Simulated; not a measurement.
# Timings for Pb32S31: PBEsol and HSE06

The system is a supercell of composition Pb32S31 with a charge of −1 per cell. A run at the HSE06 level (63 atoms, 1×1×1 shifted k mesh) took 1.8 min, on one NVIDIA GB300 GPU and 8 threads of an Arm Neoverse V2.

Cell: 63 atoms, edges of 11.800 Å, angles of 90°, 26.08 Å³ per atom. Single point with forces, populations and analysis of states, run with an electronic-structure code. Settings: plane waves to 420 eV with PAW; a 1×1×1 shifted k mesh; spin-polarised; symmetry off. HSE06 took 1.8 min on one NVIDIA GB300 GPU and 8 threads of an Arm Neoverse V2. Result: largest force 0.065 eV/Å.

At one k point in this cell, the results of HSE06 may be off.

Starting cell: 63 atoms, edges of 11.800 Å, angles of 90°, 26.08 Å³ per atom. Its atoms' positions may differ from those above. Relaxation of the atoms, run with an electronic-structure code. Further output: populations. Settings: plane waves to 420 eV with PAW; a 1×1×1 shifted k mesh; spin-polarised; symmetry off. PBEsol took 14 s on one NVIDIA GB300 GPU and 8 threads of an Arm Neoverse V2. Result: no gap.

The HSE06 run was launched with `dft run in.yaml --threads 8 --pin off --max-ram 118750MiB --runs-dir r --events-out ev --progress --plain --backend cuda --devices 0,`.

Each time is the wall time of a single run on a shared host, where other jobs can slow it. Other jobs may have used the GPU too. The times of the program are those of a development build of December 2026. With spin, its times can include a search for a lower state. The 1×1×1 mesh is coarse, and a denser one would cost more. Some runs may not have reached the lowest state. The results hold for the settings shown, and need not be converged.
